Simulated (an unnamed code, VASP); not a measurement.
# BeTi31O63: results and run times by method

The system is a supercell of composition BeTi31O63. A run at the HSE06 level (95 atoms, 1×1×1 k mesh) took 2.6 min in the unnamed code, on 8 threads of an Intel Xeon 6975P-C (Granite Rapids).

Cell: 95 atoms, edges of 11.017, 11.017 and 13.134 Å, angles of 53.4°, 53.4° and 73.2°, 10.76 Å³ per atom. Single points with forces, computed with the unnamed code. Settings: no spin polarisation. Each run used 8 threads of an Intel Xeon 6975P-C (Granite Rapids).
- PBE (plane waves to 420 eV with PAW (an earlier set); 1×1×1 shifted mesh): 12 s; gap 2.22 eV, largest force 0.117 eV/Å
- r²SCAN (plane waves to 500 eV with PAW (an earlier set); 1×1×1 mesh): 13 s; gap 2.49 eV, largest force 0.276 eV/Å
- HSE06 (plane waves to 420 eV with PAW (an earlier set); 1×1×1 mesh): 2.6 min; gap 3.67 eV, largest force 0.756 eV/Å

No ratio to PBE is drawn for r²SCAN or HSE06, since the runs differ in settings.

Cell: 95 atoms, edges of 11.017, 11.017 and 13.134 Å, angles of 53.4°, 53.4° and 73.2°, 10.76 Å³ per atom. Its atoms' positions may differ from those above. Single point with forces and stress, run with VASP 6.6.1. Settings: plane waves to 580 eV with PAW (Be, O, Ti_sv); a 1×1×1 k mesh; no spin polarisation; r²SCAN on one NVIDIA H100 GPU and 4 MPI ranks on an AMD EPYC 7R13 (Zen 3). Result: gap 2.49 eV, pressure −1.1 GPa, largest force 0.286 eV/Å.

The HSE06 run was launched with `dft run input.yaml --threads 8 --pin off --max-ram 19783MiB --backend cpu --events-out ev --progress --plain --runs-dir out`.

Times are wall-clock times, each measured once on a shared host, where other jobs can slow it. The times of the unnamed code are those of a development build of December 2026. Gaps lie between the cell's highest filled and lowest empty level on the k mesh. The 1×1×1 mesh is coarse, and a denser one would cost more. The results hold for the settings shown, and need not be converged.
